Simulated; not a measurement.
# C2H3BSn at 2 levels of theory: results, times and hardware

C2H3BSn (SMILES [CH]1=[Sn]2[CH2][B]12) has 7 atoms, and is taken here as neutral and with spin multiplicity 3, which need not be its ground state. A run at the PBE0/def2-TZVPD level (194 basis functions) finished in 27 s, on 2 threads of an Arm Neoverse V2.

Neighbour distances: Sn–C 2.16 to 2.49 Å, B–Sn 2.35 Å, B–C 1.41 to 1.48 Å, C–H 1.08 to 1.10 Å. Single point, run with an electronic-structure code. Settings: def2-TZVPD (194 functions); unrestricted; core potential. PBE0 took 27 s on 2 threads of an Arm Neoverse V2. Result: energy −316.93484 hartree.

Another geometry was used too. Neighbour distances: Sn–C 2.17 to 2.41 Å, B–Sn 2.38 Å, B–C 1.41 to 1.49 Å, C–H 1.07 to 1.09 Å. Single point, computed with an electronic-structure code. Settings: def2-SVP (83 functions); unrestricted; no search from other starts; core potential. r²SCAN-D4 took 3.3 s on 2 threads of an Arm Neoverse V2. Result: energy −316.95833 hartree.

The PBE0/def2-TZVPD run was launched with `dft run input.yaml --threads 2 --pin off --max-ram 4350MiB --events-out events.jsonl --progress --plain --runs-dir runs`.

Each time is the wall time of a single run on a shared host, where other jobs can slow it. The program was a development build of December 2026, and later builds may differ in speed. Unless noted, its times include a search for a lower state from other starts. Results belong to these settings; their convergence is not shown here.
